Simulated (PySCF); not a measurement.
# CH8GaNS at 4 levels of theory: results, times and hardware

CH8GaNS (SMILES C[S][GaH2-][NH3+]) has 12 atoms, and is taken here as neutral and with spin multiplicity 1. An NMR calculation at the B3LYP/pcSseg-2 level (290 basis functions) needed 37 s in PySCF, on 1 thread of an Arm Neoverse V2. Every run below took under a minute.

Neighbour distances include: Ga–S 2.25 Å, Ga–N 2.15 Å, C–S 1.83 Å, Ga–H 1.57 to 1.58 Å. NMR calculations, run with PySCF 2.14.0 (with in-house routines). Settings: pcSseg-2 (290 functions); density fitting.
- BLYP: 43 s on 1 thread of an Arm Neoverse V2; mean C shielding 156.0 ppm, mean H shielding 28.72 ppm, HOMO–LUMO gap 3.57 eV
- PBE: 43 s on 1 thread of an Arm Neoverse V2; mean C shielding 161.3 ppm, mean H shielding 28.55 ppm, HOMO–LUMO gap 3.73 eV
- B3LYP: 37 s on 1 thread of an Arm Neoverse V2; mean C shielding 161.7 ppm, mean H shielding 28.79 ppm, HOMO–LUMO gap 5.09 eV
- PBE0: 51 s on 1 thread of an Intel Xeon Platinum 8259CL (Cascade Lake); mean C shielding 167.5 ppm, mean H shielding 28.69 ppm, HOMO–LUMO gap 5.64 eV

At the same numerical settings on the same kind of machine, B3LYP took about 0.86 times as long as PBE. A ratio under one can come from fewer iterations or a quieter host. No ratio to PBE is drawn for PBE0, since the runs differ in hardware.

Each time is the wall time of a single run on a shared host, where other jobs can slow it. The results hold for the settings shown, and need not be converged.
